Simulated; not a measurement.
# C3H8Cl3NTi at 3 levels of theory: results, times and hardware

C3H8Cl3NTi has 16 atoms, and is taken here with a charge of +1 and with spin multiplicity 2. A run at the PBE0-D4/def2-TZVP level (328 basis functions) needed 31 s, on 4 threads of an Arm Neoverse V2. Every run below took under a minute.

Neighbour distances include: Ti–Cl 2.19 to 2.20 Å, Ti–N 1.81 Å, Ti–C 2.73 Å, C–N 1.45 Å. Single points, run with an electronic-structure code. Settings: def2-TZVP (328 functions); unrestricted; no search from other starts. Hardware for each run: 4 threads of an Arm Neoverse V2.

| Method | Energy (hartree) | Wall time | Notes |
| --- | --- | --- | --- |
| PBE-D4 | −2402.99491 | 14 s | started from an earlier run |
| r²SCAN-D4 | −2403.77312 | 36 s | started from an earlier run |
| PBE0-D4 | −2403.11623 | 31 s |  |

No ratio to PBE-D4 is drawn for r²SCAN-D4 or PBE0-D4, because of different settings or a start from an earlier run.

The PBE0-D4 run was launched with `dft run in.yaml --threads 4 --pin off --events-out ev --progress --plain --max-ram 4787MiB`.

Each time is the wall time of a single run on a host shared with other jobs, which makes it rough. The times of the program are those of a development build of December 2026. The results hold for the settings shown, and need not be converged.
